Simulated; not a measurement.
# How long does CCSD(T) take for Ba2O2?

Ba2O2 has 4 atoms, and is taken here as neutral and with spin multiplicity 1. A run at the CCSD(T)/def2-TZVPP level (142 basis functions) needed 28 s, on 4 threads of an Arm Neoverse V1, building on an earlier run. Every run below took under a minute.

Neighbour distances: Ba–Ba 3.46 Å, Ba–O 2.24 Å. Single points, run with an electronic-structure code. Settings: no search from other starts; core potential; started from an earlier run. Hardware for each run: 4 threads of an Arm Neoverse V1.

| Method | Basis | Energy (hartree) | Correlation energy (hartree) | HOMO–LUMO gap (eV) | Wall time | Notes |
| --- | --- | --- | --- | --- | --- | --- |
| PBE-D4 | def2-TZVP (142 functions) | −201.53860 | – | 2.47 | 1.7 s |  |
| B97M-V | def2-TZVP (142 functions) | −201.59168 | – | 2.59 | 6.5 s |  |
| r²SCAN-D4 | def2-TZVP (142 functions) | −201.58986 | – | 2.99 | 3.7 s | also forces |
| HSE06-D4 | def2-TZVP (142 functions) | −201.46318 | – | 3.46 | 2.0 s |  |
| PBE0-D4 | def2-TZVP (142 functions) | −201.47198 | – | 4.14 | 1.8 s |  |
| ωB97M-V | def2-TZVP (142 functions) | −201.44675 | – | 6.88 | 8.0 s |  |
| MP2 | def2-TZVP (142 functions) | −200.97695 | −0.88017 | – | 0.90 s | 2 frozen orbitals |
| RPA@PBE | def2-TZVP (142 functions) | −201.34267 | −1.30428 | – | 3.2 s | 2 frozen orbitals |
| CCSD(T) | def2-TZVPP (142 functions) | −201.00919 | −0.91241 | – | 28 s | 2 frozen orbitals |

No ratio to PBE-D4/def2-TZVP is drawn for the higher levels, because of different settings or a start from an earlier run.

The CCSD(T)/def2-TZVPP run was launched with `dft run in.yaml --threads 4 --pin off --events-out ev --progress --plain --max-ram 3916MiB`.

Each time is the wall time of a single run on a shared host, where other jobs can slow it. The program was a development build of December 2026, and later builds may differ in speed. The results hold for the settings shown, and need not be converged.
